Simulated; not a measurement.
# Ge3Si at 2 levels of theory: results, times and hardware

The system is a periodic cell of composition Ge3Si. A relaxation of cell and atoms at the r²SCAN level (16 atoms, 5×5×6 k mesh) needed 2.0 min, on 8 threads of an Intel Xeon 6975P-C (Granite Rapids). Every run below took under five minutes.

Starting cell: 16 atoms, space group P1, edges of 7.893, 7.895 and 6.518 Å, angles of 90°, 90° and 120°, 21.98 Å³ per atom. Relaxation of cell and atoms, run with an electronic-structure code. Settings: plane waves to 500 eV with PAW; a 5×5×6 k mesh; no spin polarisation. r²SCAN took 2.0 min on 8 threads of an Intel Xeon 6975P-C (Granite Rapids). Result: relaxed volume 22.03 Å³/atom, gap 0.39 eV.

Starting cell: 16 atoms, space group P1, edges of 7.886, 7.886 and 6.512 Å, angles of 90°, 90° and 120°, 21.92 Å³ per atom. Relaxation of cell and atoms, run with an electronic-structure code. Settings: plane waves to 420 eV with PAW; a 5×5×6 k mesh; no spin polarisation. PBEsol took 87 s on 8 threads of an Intel Xeon 6975P-C (Granite Rapids). Result: relaxed volume 21.98 Å³/atom, gap 0.03 eV.

The r²SCAN run was launched with `dft run input.yaml --threads 8 --pin off --max-ram 12288MiB --backend cpu --events-out ev --progress --plain --runs-dir out`.

Times are wall-clock times, each measured once on a host shared with other jobs, which makes it rough. The times of the program are those of a development build of December 2026. Gaps are read on the k mesh, which can miss the band edges. The results hold for the settings shown, and need not be converged.
